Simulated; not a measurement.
BGeN: results and run times by method

BGeN has 3 atoms, and is taken here as neutral and with spin multiplicity 3, which need not be its ground state. A run at the CCSDT(Q)/cc-pVTZ level (103 basis functions) finished in 63 s, on one NVIDIA H100 GPU and 2 threads of an AMD EPYC 7R13 (Zen 3). Every run below took under five minutes.

Neighbour distances: Ge–N 1.84 Å, B–Ge 2.04 Å, B–N 1.30 Å. Single points, computed with an electronic-structure code. Settings: cc-pVTZ (103 functions); unrestricted.

Method    Energy (hartree)  Correlation energy (hartree)  Wall time  Hardware                                            Notes
PBE       −2156.14106       –                             17 s       1 × NVIDIA H100 + 2 threads, AMD EPYC 7R13 (Zen 3)
r²SCAN    −2156.50090       –                             19 s       1 × NVIDIA H100 + 2 threads, AMD EPYC 7R13 (Zen 3)
HF        −2154.46385       –                             8.0 s      1 thread, AMD EPYC 7R13 (Zen 3)
B3LYP     −2156.59817       –                             20 s       1 × NVIDIA H100 + 2 threads, AMD EPYC 7R13 (Zen 3)
PBE0      −2156.19004       –                             15 s       1 × NVIDIA H100 + 2 threads, AMD EPYC 7R13 (Zen 3)
ωB97M-V   −2156.41136       –                             20 s       1 × NVIDIA H100 + 2 threads, AMD EPYC 7R13 (Zen 3)
B2PLYP    −2156.07692       –                             21 s       1 × NVIDIA H100 + 2 threads, AMD EPYC 7R13 (Zen 3)  16 frozen orbitals
RPA@PBE   −2155.00075       −0.57977                      17 s       1 × NVIDIA H100 + 2 threads, AMD EPYC 7R13 (Zen 3)  16 frozen orbitals
CCSD(T)   −2154.84316       −0.37929                      25 s       1 × NVIDIA H100 + 2 threads, AMD EPYC 7R13 (Zen 3)  16 frozen orbitals
CCSDT(Q)  −2154.84600       −0.38212                      63 s       1 × NVIDIA H100 + 2 threads, AMD EPYC 7R13 (Zen 3)  16 frozen orbitals

No ratio to PBE is drawn for the higher levels, because of searches for a lower state. CCSDT(Q) lies 2.84 millihartree below CCSD(T).

The CCSDT(Q) run was launched with:
    dft run in.yaml --threads 2 --pin off --events-out ev --progress --plain --max-ram 24576MiB --backend cuda --devices 0, --max-vram 18GiB

Each time is the wall time of a single run on a shared host, where other jobs can slow it. Other jobs may have used the GPU too. The program was a development build of December 2026, and later builds may differ in speed. Unless noted, its times include a search for a lower state from other starts. Results belong to these settings; their convergence is not shown here.
